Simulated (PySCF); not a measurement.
# The cost of calculations on C9H13S

C9H13S (SMILES CC(C)(C)c1ccc[s+]c1) has 23 atoms, and is taken here with a charge of +1 and with spin multiplicity 1. An NMR calculation at the PBE0/pcSseg-1 level (242 basis functions) needed 76 s in PySCF, on 1 thread of an Arm Neoverse V1. Every run below took under five minutes.

Neighbour distances: C–S 1.68 Å, C–C 1.38 to 1.54 Å, C–H 1.09 to 1.10 Å. NMR calculations, run with PySCF 2.14.0 (with in-house routines). Settings: pcSseg-1 (242 functions); density fitting. Each one ran with 1 thread of an Arm Neoverse V1.

| Method | Mean C shielding (ppm) | Mean H shielding (ppm) | HOMO–LUMO gap (eV) | Wall time | Notes |
| --- | --- | --- | --- | --- | --- |
| PBE0 | 81.1 | 27.26 | 5.21 | 76 s | also field gradients and fields on a grid |
| ωB97X-D | 80.1 | 27.37 | 8.64 | 71 s |  |

No ratio is drawn from the two times, since the runs differ in settings.

Each time is the wall time of a single run on a shared host, where other jobs can slow it. Results belong to these settings; their convergence is not shown here.
